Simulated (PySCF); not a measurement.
The cost of calculations on C3H5O4S

C3H5O4S (SMILES COC(=O)CS(=O)[O-]) has 13 atoms, and is taken here with a charge of −1 and with spin multiplicity 1. A TDDFT calculation at the PBE0/def2-SVPD level (219 basis functions) took 28 s in PySCF, on 1 thread of an AMD EPYC 7B13 (Zen 3). Every run below took under a minute.

Neighbour distances include: S–O 1.47 to 1.48 Å, C–S 2.07 Å, C–O 1.22 to 1.41 Å, C–C 1.43 Å. TDDFT calculations with polarisability, run with PySCF 2.14.0 (with in-house routines). Settings: def2-SVPD (219 functions); density fitting.

Method  Lowest singlet excitation (eV)  HOMO–LUMO gap (eV)  Wall time  Hardware                                               Notes
OPBE    3.39                            3.09                45 s       1 thread, Intel Xeon Platinum 8488C (Sapphire Rapids)  3 singlets; also fields on a grid
PBE0    4.08                            4.98                28 s       1 thread, AMD EPYC 7B13 (Zen 3)                        6 singlets and 2 triplets

No cost ratio is given, since the runs differ in hardware and settings.

Times are wall-clock times, each measured once on a shared host, where other jobs can slow it. Results belong to these settings; their convergence is not shown here.
